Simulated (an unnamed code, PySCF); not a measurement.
# What r²SCAN and CCSD(T) cost for C3H8BNS

C3H8BNS (SMILES CC#[N+][BH2-]SC) has 14 atoms, and is taken here as neutral and with spin multiplicity 1. A run at the CCSD(T)/def2-SVP level (128 basis functions) needed 20 s in the unnamed code, on 2 threads of an Intel Xeon at 2.7 GHz.

Neighbour distances include: C–S 1.83 Å, B–S 1.90 Å, C–N 1.15 Å, C–C 1.45 Å. Single points, computed with the unnamed code. Each one ran with 2 threads of an Intel Xeon at 2.7 GHz.

| Method | Basis | Energy (hartree) | Correlation energy (hartree) | Wall time | Notes |
| --- | --- | --- | --- | --- | --- |
| MP2 | def2-TZVPP (309 functions) | −596.00470 | −0.99622 | 11 s | 10 frozen orbitals |
| CCSD(T) | def2-SVP (128 functions) | −595.54729 | −0.89786 | 20 s | 10 frozen orbitals |

No cost ratio is given, since the runs differ in settings.

Another geometry was used too. Neighbour distances include: C–S 1.82 Å, B–S 1.92 Å, C–N 1.15 Å, C–C 1.43 Å. TDDFT calculation with polarisability, run with PySCF 2.14.0 (with in-house routines). Settings: def2-SVPD (191 functions); density fitting; PBE0 (6 singlets and 2 triplets). Result: lowest singlet excitation 3.65 eV, HOMO–LUMO gap 4.75 eV.

Neighbour distances include: C–S 1.82 Å, B–S 1.92 Å, C–N 1.15 Å, C–C 1.43 Å. Single point, computed with the unnamed code. Settings: def2-SVP (128 functions); no search from other starts. r²SCAN-D4 took 2.9 s on 2 threads of an Intel Xeon at 2.7 GHz. Result: energy −596.49963 hartree.

The CCSD(T)/def2-SVP run was launched with `dft run input.yaml --threads 2 --pin off --max-ram 4350MiB --events-out events.jsonl --progress --plain --runs-dir runs`.

Times are wall-clock times, each measured once on a host shared with other jobs, which makes it rough. The unnamed code was a development build of December 2026, and later builds may differ in speed. Unless noted, its times include a search for a lower state from other starts. Results belong to these settings; their convergence is not shown here.
